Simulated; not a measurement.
C4H4BClS at 3 levels of theory: results, times and hardware

C4H4BClS (SMILES Bc1ccc(Cl)s1) has 11 atoms, and is taken here as neutral and with spin multiplicity 1. A run at the CCSD(T)/def2-SVP level (126 basis functions) finished in 18 s, on 2 threads of an Arm Neoverse V2. Every run below took under a minute.

Neighbour distances include: C–Cl 1.72 Å, C–S 1.72 to 1.76 Å, C–C 1.38 to 1.41 Å, B–C 1.52 Å. Single points, computed with an electronic-structure code. Hardware for each run: 2 threads of an Arm Neoverse V2.

Method   Basis                       Energy (hartree)  Correlation energy (hartree)  Wall time  Notes
MP2      def2-TZVPP (295 functions)  −1036.66492       −1.09360                      9.6 s      15 frozen orbitals
CCSD(T)  def2-SVP (126 functions)    −1036.03085       −0.95675                      18 s       15 frozen orbitals

No ratio is drawn from the two times, since the runs differ in settings.

Another geometry was used too. Neighbour distances include: C–Cl 1.71 Å, C–S 1.72 to 1.75 Å, C–C 1.37 to 1.40 Å, B–C 1.52 Å. Single point, computed with an electronic-structure code. Settings: def2-SVP (126 functions); no search from other starts. r²SCAN-D4 took 2.4 s on 2 threads of an Arm Neoverse V2. Result: energy −1037.48583 hartree, HOMO–LUMO gap 3.61 eV.

The CCSD(T)/def2-SVP run was launched with:
    dft run input.yaml --threads 2 --pin off --max-ram 5220MiB --events-out events.jsonl --progress --plain --runs-dir runs

Times are wall-clock times, each measured once on a host shared with other jobs, which makes it rough. The program was a development build of December 2026, and later builds may differ in speed. Unless noted, its times include a search for a lower state from other starts. The results hold for the settings shown, and need not be converged.
